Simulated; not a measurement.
# C2H17HfN5Si: results and run times by method

C2H17HfN5Si has 26 atoms, and is taken here as neutral and with spin multiplicity 1. A run at the CCSD(T)/def2-TZVP level (384 basis functions) finished in 25 s, on one NVIDIA H100 GPU and 4 threads of an AMD EPYC 7R13 (Zen 3).

Neighbour distances include: Hf–N 2.05 to 2.37 Å, Si–N 1.75 Å, C–N 1.44 Å, Hf–H 2.30 Å. The geometry comes from a search for a transition state. Single points, computed with an electronic-structure code. Settings: core potential. Hardware for each run: one NVIDIA H100 GPU and 4 threads of an AMD EPYC 7R13 (Zen 3).

| Method | Basis | Energy (hartree) | Dipole (D) | Wall time | Notes |
| --- | --- | --- | --- | --- | --- |
| LDA | def2-TZVPP | −693.71218 | 1.26 | 3.2 s | also forces |
| PBE-D4 | def2-TZVPP | −697.47395 | 1.24 | 3.3 s | also forces |
| B97M-V | def2-TZVPP | −697.92992 | 1.31 | 5.2 s | also forces |
| r²SCAN-D4 | def2-TZVPP | −697.84220 | 1.22 | 4.1 s | also forces |
| B3LYP-D4 | def2-TZVPP | −698.13168 | 1.14 | 4.0 s | also forces |
| PBE0-D4 | def2-TZVPP | −697.49807 | 1.16 | 3.3 s | also forces |
| ωB97M-V | def2-TZVPP | −697.77005 | 1.13 | 5.5 s | also forces |
| PBE-QIDH | def2-TZVPP | −697.27423 | – | 4.5 s |  |
| MP2 | def2-TZVPP | −696.53452 | – | 2.8 s |  |
| CCSD(T) | def2-TZVP (384 functions) | −696.58741 | – | 25 s |  |

No ratio to PBE-D4/def2-TZVPP is drawn for the higher levels, because of different settings or a GPU on a shared host.

Each time is the wall time of a single run on a host shared with other jobs, which makes it rough. Other jobs may have used the GPU too. The times of the program are those of a development build of December 2026. Unless noted, its times include a search for a lower state from other starts. The results hold for the settings shown, and need not be converged.
